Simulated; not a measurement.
# CH4FNOSi at 2 levels of theory: results, times and hardware

CH4FNOSi has 9 atoms, and is taken here with a charge of +1 and with spin multiplicity 2. A run at the B3LYP-D3(BJ)-ATM/STO-3G level (33 basis functions) needed 1.8 s, on 2 threads of an Arm Neoverse V1. Every run below took under ten seconds.

Neighbour distances include: Si–O 1.72 Å, Si–N 1.84 Å, C–F 1.21 Å, C–N 1.18 Å. No bond of normal length joins CH3FNOSi and H, which come within 1.46 Å. The geometry need not be a minimum. Single point, computed with an electronic-structure code. Settings: STO-3G (33 functions); restricted open-shell. B3LYP-D3(BJ)-ATM took 1.8 s on 2 threads of an Arm Neoverse V1. Result: energy −552.37576 hartree.

Another geometry was used too. Neighbour distances include: Si–O 1.69 Å, Si–N 1.71 Å, C–F 1.31 Å, C–N 1.24 Å. The geometry need not be a minimum. Single point, computed with an electronic-structure code. Settings: STO-3G (33 functions); unrestricted. BHLYP took 2.3 s on 2 threads of an Arm Neoverse V1. Result: energy −552.36506 hartree.

The B3LYP-D3(BJ)-ATM run was launched with `dft run in.yaml --threads 2 --pin off --events-out ev --progress --plain --max-ram 4352MiB`.

Times are wall-clock times, each measured once on a host shared with other jobs, which makes it rough. The program was a development build of December 2026, and later builds may differ in speed. Unless noted, its times include a search for a lower state from other starts. The results hold for the settings shown, and need not be converged.
